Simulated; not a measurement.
In2S3 at 8 levels of theory: results, times and hardware

In2S3 has 5 atoms, and is taken here with a charge of −1 and with spin multiplicity 4, which need not be its ground state. A run at the CCSD(T)/def2-SVPD level (145 basis functions) finished in 2.2 min, on 4 threads of an Arm Neoverse V2, building on an earlier run. Every run below took under five minutes.

Neighbour distances: In–In 3.35 Å, In–S 2.52 to 2.74 Å. Single points, computed with an electronic-structure code. Settings: unrestricted; no search from other starts. Each one ran with 4 threads of an Arm Neoverse V2.

Method     Basis                       Energy (hartree)  Correlation energy (hartree)  Wall time  Notes
BLYP-D4    def2-TZVPD (250 functions)  −1575.00464       –                             8.5 s      core potential; started from an earlier run
PBE-D4     def2-TZVPD (250 functions)  −1574.57548       –                             7.5 s      core potential; started from an earlier run
r²SCAN-D4  def2-TZVPD (250 functions)  −1575.12976       –                             18 s       core potential; started from an earlier run
HF         STO-3G (81 functions)       −12545.22264      –                             2.2 s
PBE0-D4    def2-TZVPD (250 functions)  −1574.64842       –                             19 s       core potential; started from an earlier run
ωB97M-V    def2-TZVPD (250 functions)  −1574.88175       –                             47 s       core potential; started from an earlier run
MP2        def2-TZVPD (250 functions)  −1572.24626       −1.03453                      13 s       23 frozen orbitals; core potential; started from an earlier run
CCSD(T)    def2-SVPD (145 functions)   −1571.44474       −0.63053                      2.2 min    23 frozen orbitals; core potential; started from an earlier run

No ratio to PBE-D4/def2-TZVPD is drawn for the higher levels, because of different settings or a start from an earlier run. The highest filled level lies above zero in at least one run, where the extra charge is then held only by the finite basis.

The CCSD(T)/def2-SVPD run was launched with:
    dft run in.yaml --threads 4 --pin off --events-out ev --progress --plain --max-ram 4787MiB

Each time is the wall time of a single run on a host shared with other jobs, which makes it rough. The times of the program are those of a development build of December 2026. Results belong to these settings; their convergence is not shown here.
